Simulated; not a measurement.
What PBE0 and CCSD(T) cost for SnSi2H2Cl

SnSi2H2Cl (SMILES Cl[Si]1=[Sn+][SiH2]1) has 6 atoms, and is taken here with a charge of +1 and with spin multiplicity 1. A run at the CCSD(T)/def2-SVP level (90 basis functions) finished in 8.4 s, on 1 thread of an Arm Neoverse V2. Every run below took under a minute.

Neighbour distances: Sn–Si 2.63 to 2.88 Å, Si–Cl 2.02 Å, Si–Si 2.19 Å, Si–H 1.49 to 1.56 Å. Single points, run with an electronic-structure code. Settings: core potential. Hardware for each run: 1 thread of an Arm Neoverse V2.

Method   Basis                       Energy (hartree)  Correlation energy (hartree)  HOMO–LUMO gap (eV)  Wall time  Notes
PBE0     def2-TZVPD (206 functions)  −1254.08270       –                             3.52                20 s       also forces
MP2      def2-TZVPP (204 functions)  −1252.37198       −0.70738                      –                   11 s       19 frozen orbitals
CCSD(T)  def2-SVP (90 functions)     −1251.75316       −0.46245                      –                   8.4 s      19 frozen orbitals

No ratio to PBE0/def2-TZVPD is drawn for MP2/def2-TZVPP or CCSD(T)/def2-SVP, since the runs differ in settings.

The CCSD(T)/def2-SVP run was launched with:
    dft run input.yaml --threads 1 --pin off --max-ram 2610MiB --events-out events.jsonl --progress --plain --runs-dir runs

Each time is the wall time of a single run on a host shared with other jobs, which makes it rough. The times of the program are those of a development build of December 2026. Unless noted, its times include a search for a lower state from other starts. The results hold for the settings shown, and need not be converged.
